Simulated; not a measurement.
BN3H8 at 2 levels of theory: results, times and hardware

BN3H8 has 12 atoms, and is taken here as neutral and with spin multiplicity 1. A geometry optimisation at the PBE0-D4/6-31G* level (76 basis functions) finished in 40 s, on 1 thread of an Intel Xeon Platinum 8559C (Emerald Rapids). Every run below took under five minutes.

Neighbour distances at the start: B–N 1.42 to 1.50 Å, N–H 1.01 Å, H–H 0.71 Å. No bond of normal length joins BN3H6 and H2, which come within 2.27 Å. Geometry optimisation, computed with an electronic-structure code. Settings: 6-31G* (76 functions). PBE0-D4 took 40 s on 1 thread of an Intel Xeon Platinum 8559C (Emerald Rapids). Result: energy −193.76435 hartree, dipole 0.43 D.

Neighbour distances at the start: B–N 1.43 to 1.50 Å, N–H 1.02 Å, H–H 0.72 Å. No bond of normal length joins BN3H6 and H2, which come within 2.27 Å. Geometry optimisation, run with an electronic-structure code. Settings: def2-SVP (96 functions). PBE-D4 took 68 s on 2 threads of an Intel Xeon at 2.5 GHz (Skylake/Cascade Lake). Result: energy −193.61770 hartree, dipole 0.67 D.

The PBE0-D4/6-31G* run was launched with:
    dft run input.yaml --threads 1 --pin off --max-ram 2048MiB --backend cpu --events-out ev --progress --plain --runs-dir out

Each time is the wall time of a single run on a host shared with other jobs, which makes it rough. The times of the program are those of a development build of December 2026. Unless noted, its times include a search for a lower state from other starts. The results hold for the settings shown, and need not be converged.
